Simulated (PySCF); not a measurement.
# Timings for C3H6B2F2: PBE, B3LYP and more

C3H6B2F2 (SMILES C=C(BBF)CF) has 13 atoms, and is taken here as neutral and with spin multiplicity 1. An NMR calculation at the B3LYP/pcSseg-1 level (149 basis functions) finished in 14 s in PySCF, on 1 thread of an Arm Neoverse V1. Every run below took under a minute.

Neighbour distances include: C–F 1.38 Å, B–F 1.33 Å, C–C 1.35 to 1.50 Å, B–C 1.56 Å. NMR calculations, run with PySCF 2.14.0 (with in-house routines). Settings: pcSseg-1 (149 functions); density fitting. Hardware for each run: 1 thread of an Arm Neoverse V1.

| Method | Mean C shielding (ppm) | Mean H shielding (ppm) | HOMO–LUMO gap (eV) | Wall time |
| --- | --- | --- | --- | --- |
| B97-D | 48.5 | 25.27 | 3.18 | 21 s |
| PBE | 44.7 | 24.88 | 2.96 | 21 s |
| B3LYP | 43.7 | 25.26 | 4.98 | 14 s |
| B97-2 | 52.2 | 25.25 | 5.11 | 14 s |
| BHandHLYP | 49.9 | 25.41 | 7.80 | 13 s |

With matching settings and hardware, B3LYP took about 0.67 times as long as PBE. A ratio under one can come from fewer iterations or a quieter host.

Each time is the wall time of a single run on a shared host, where other jobs can slow it. Results belong to these settings; their convergence is not shown here.
